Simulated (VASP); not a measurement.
# What PBE and r²SCAN cost for Na2Al2B2O7

The system is a periodic cell of composition Na2Al2B2O7. A run at the r²SCAN level (26 atoms, 5×5×2 k mesh) needed 6.0 min in VASP, on one NVIDIA H100 GPU and 1 MPI rank on an AMD EPYC 7R13 (Zen 3). Every run below took under ten minutes.

Cell: 26 atoms, space group Cc, edges of 4.865, 4.865 and 15.575 Å, angles of 90°, 90° and 119.7°, 12.32 Å³ per atom. Single points with forces, stress and field gradients, computed with VASP 6.6.1. Settings: a 5×5×2 k mesh; no spin polarisation. Each one ran with one NVIDIA H100 GPU and 1 MPI rank on an AMD EPYC 7R13 (Zen 3).

| Method | Basis | Gap (eV) | Pressure (GPa) | Largest force (eV/Å) | Wall time |
| --- | --- | --- | --- | --- | --- |
| PBE | PAW (Al, B, Na_pv, O), 520 eV | 4.35 | 0.1 | 0.074 | 99 s |
| r²SCAN | PAW (Al, B, Na_pv, O), 580 eV | 4.91 | −4.0 | 0.222 | 6.0 min |

No cost ratio is given, since the runs differ in settings. The time of r²SCAN includes a first step with PBE, which took 1.9 min. A busy host probably lengthened the run of r²SCAN.

Each step of the r²SCAN run was launched with `mpirun -np 1 vasp_std > vasp.out`.

Each time is the wall time of a single run on a host shared with other jobs, which makes it rough. Other jobs may have used the GPU too. Gaps are read on the k mesh, which can miss the band edges. Results belong to these settings; their convergence is not shown here.
